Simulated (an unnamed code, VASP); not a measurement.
# How long does r²SCAN take for YBi3P4?

The system is a crystal of composition YBi3P4. A relaxation of cell and atoms at the r²SCAN+rVV10 level (8 atoms, 4×4×6 k mesh) needed 69 s in the unnamed code, on 4 threads of an Arm Neoverse V1.

Starting cell: 8 atoms, space group Cmmm, edges of 7.045, 7.045 and 4.057 Å, angles of 90°, 90° and 109.5°, 23.73 Å³ per atom. Relaxation of cell and atoms, computed with the unnamed code. Settings: plane waves to 500 eV with PAW; a 4×4×6 k mesh; no spin polarisation. r²SCAN+rVV10 took 69 s on 4 threads of an Arm Neoverse V1. Result: relaxed volume 24.16 Å³/atom, gap 0.03 eV.

The cell is the same as at the start above. Single point with forces, stress and fields on a grid, run with VASP 6.6.1. Settings: plane waves to 500 eV with PAW (Bi_d, P, Y_sv); a 4×4×6 k mesh; no spin polarisation; PBEsol, with 1 MPI rank on an AMD EPYC (Zen 5). Result: no gap, pressure 0.0 GPa.

The r²SCAN+rVV10 run was launched with `dft run input.yaml --threads 4 --pin off --max-ram 4608MiB --backend cpu --events-out ev --progress --plain --runs-dir out`.

Times are wall-clock times, each measured once on a shared host, where other jobs can slow it. The unnamed code was a development build of December 2026, and later builds may differ in speed. Gaps are read on the k mesh, which can miss the band edges. Results belong to these settings; their convergence is not shown here.
